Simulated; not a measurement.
What PBE and PBE0 cost for Si7H3

Si7H3 has 10 atoms, and is taken here with a charge of +1 and with spin multiplicity 3, which need not be its ground state. A run at the PBE0-D4/def2-TZVP level (277 basis functions) finished in 40 s, on 4 threads of an Arm Neoverse V1.

Neighbour distances: Si–Si 2.32 to 2.71 Å, Si–H 1.54 to 1.75 Å. Single points, computed with an electronic-structure code. Settings: def2-TZVP (277 functions); unrestricted; no search from other starts. Hardware for each run: 4 threads of an Arm Neoverse V1.

Method   Energy (hartree)  Wall time  Notes
PBE-D4   −2026.95193       12 s       started from an earlier run
PBE0-D4  −2027.10660       40 s

No ratio is drawn from the two times, since the runs differ in settings.

The PBE0-D4 run was launched with:
    dft run in.yaml --threads 4 --pin off --events-out ev --progress --plain --max-ram 4787MiB

Times are wall-clock times, each measured once on a shared host, where other jobs can slow it. The program was a development build of December 2026, and later builds may differ in speed. Results belong to these settings; their convergence is not shown here.
